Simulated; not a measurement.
# The cost of calculations on BH3OF2

BH3OF2 has 7 atoms, and is taken here as neutral and with spin multiplicity 1. A geometry optimisation at the PBE0-D4/cc-pVDZ level (71 basis functions) needed 14 s, on 1 thread of an Arm Neoverse V2. Every run below took under a minute.

Neighbour distances at the start: B–F 1.32 to 1.33 Å, B–O 1.38 Å, O–H 0.96 Å, H–H 0.72 Å. No bond of normal length joins BHOF2 and H2, which come within 2.21 Å. Geometry optimisation, computed with an electronic-structure code. Settings: cc-pVDZ (71 functions). PBE0-D4 took 14 s on 1 thread of an Arm Neoverse V2. Result: energy −301.41401 hartree, dipole 2.05 D.

Neighbour distances at the start: B–F 1.33 to 1.34 Å, B–O 1.38 Å, O–H 0.97 Å, H–H 0.72 Å. No bond of normal length joins BHOF2 and H2, which come within 2.20 Å. Geometry optimisation, computed with an electronic-structure code. Settings: def2-SVP (71 functions). PBE took 38 s on 1 thread of an Arm Neoverse V1. Result: energy −301.16416 hartree, dipole 1.97 D.

The PBE0-D4/cc-pVDZ run was launched with `dft run input.yaml --threads 1 --pin off --max-ram 2048MiB --backend cpu --events-out ev --progress --plain --runs-dir out`.

Times are wall-clock times, each measured once on a host shared with other jobs, which makes it rough. The times of the program are those of a development build of December 2026. Unless noted, its times include a search for a lower state from other starts. Results belong to these settings; their convergence is not shown here.
